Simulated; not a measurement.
# What PBE and B2PLYP cost for C12H22N2O4V

C12H22N2O4V has 41 atoms, and is taken here with a charge of −1 and with spin multiplicity 5, which need not be its ground state. A run at the B2PLYP/def2-TZVP level (735 basis functions) finished in 31 s, on one NVIDIA H100 GPU and 2 threads of an AMD EPYC 7R13 (Zen 3), building on an earlier run.

Neighbour distances include: V–O 1.98 to 2.00 Å, V–N 2.21 Å, C–O 1.29 Å, C–N 1.47 Å. Single points, run with an electronic-structure code. Settings: def2-TZVP (735 functions); unrestricted; no search from other starts; density fitting. Each one ran with one NVIDIA H100 GPU and 2 threads of an AMD EPYC 7R13 (Zen 3).
- PBE-D4 (started from an earlier run): 20 s; energy −1824.20302 hartree
- r²SCAN-D4 (started from an earlier run): 33 s; energy −1824.96759 hartree
- PBE0-D4: 17 s; energy −1824.25507 hartree
- ωB97X-V (started from an earlier run): 39 s; energy −1825.03183 hartree
- B2PLYP (23 frozen orbitals; started from an earlier run): 31 s; energy −1824.51002 hartree

No ratio to PBE-D4 is drawn for the higher levels, because of different settings or a start from an earlier run. The highest filled level lies above zero in at least one run, where the extra charge is then held only by the finite basis.

The B2PLYP run was launched with `dft run in.yaml --threads 2 --pin off --events-out ev --progress --plain --max-ram 32768MiB --backend cuda --devices 0, --max-vram 18GiB`.

Each time is the wall time of a single run on a host shared with other jobs, which makes it rough. Other jobs may have used the GPU too. The times of the program are those of a development build of December 2026. The results hold for the settings shown, and need not be converged.
